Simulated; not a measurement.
# La3HO5 at 3 levels of theory: results, times and hardware

La3HO5 has 9 atoms, and is taken here as neutral and with spin multiplicity 3, which need not be its ground state. A run at the PBE0-D4/def2-TZVP level (281 basis functions) needed 55 s, on 4 threads of an Intel Xeon Platinum 8175M (Skylake). Every run below took under a minute.

Neighbour distances: La–La 3.49 to 3.56 Å, La–O 2.15 to 2.49 Å, O–O 1.51 Å, La–H 2.26 Å. Single points, computed with an electronic-structure code. Settings: def2-TZVP (281 functions); unrestricted; no search from other starts; core potential. Each run used 4 threads of an Intel Xeon Platinum 8175M (Skylake).
- PBE-D4 (started from an earlier run): 23 s; energy −471.59131 hartree
- r²SCAN-D4 (started from an earlier run): 40 s; energy −471.76388 hartree
- PBE0-D4: 55 s; energy −471.46038 hartree

No ratio to PBE-D4 is drawn for r²SCAN-D4 or PBE0-D4, because of different settings or a start from an earlier run.

The PBE0-D4 run was launched with `dft run in.yaml --threads 4 --pin off --events-out ev --progress --plain --max-ram 4787MiB`.

Each time is the wall time of a single run on a shared host, where other jobs can slow it. The program was a development build of December 2026, and later builds may differ in speed. The results hold for the settings shown, and need not be converged.
